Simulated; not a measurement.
What r²SCAN and CCSD(T) cost for C4H6ClF

C4H6ClF (SMILES CC(=CF)CCl) has 12 atoms, and is taken here as neutral and with spin multiplicity 1. A run at the CCSD(T)/def2-SVP level (118 basis functions) needed 6.3 s, on 2 threads of an Intel Xeon 6975P-C (Granite Rapids).

Neighbour distances: C–Cl 1.80 Å, C–F 1.33 Å, C–C 1.34 to 1.49 Å, C–H 1.09 to 1.10 Å. Single points, computed with an electronic-structure code. Hardware for each run: 2 threads of an Intel Xeon 6975P-C (Granite Rapids).

Method   Basis                       Energy (hartree)  Correlation energy (hartree)  Wall time  Notes
MP2      def2-TZVPP (281 functions)  −715.09531        −1.10241                      5.4 s      10 frozen orbitals
CCSD(T)  def2-SVP (118 functions)    −714.48474        −0.94735                      6.3 s      10 frozen orbitals

No cost ratio is given, since the runs differ in settings.

Another geometry was used too. Neighbour distances: C–Cl 1.80 Å, C–F 1.34 Å, C–C 1.33 to 1.49 Å, C–H 1.08 to 1.09 Å. Single point, computed with an electronic-structure code. Settings: def2-SVP (118 functions); no search from other starts. r²SCAN-D4 took 0.94 s on 2 threads of an Intel Xeon 6975P-C (Granite Rapids). Result: energy −715.55112 hartree.

The CCSD(T)/def2-SVP run was launched with:
    dft run input.yaml --threads 2 --pin off --max-ram 4350MiB --events-out events.jsonl --progress --plain --runs-dir runs

Each time is the wall time of a single run on a shared host, where other jobs can slow it. The times of the program are those of a development build of December 2026. Unless noted, its times include a search for a lower state from other starts. The results hold for the settings shown, and need not be converged.
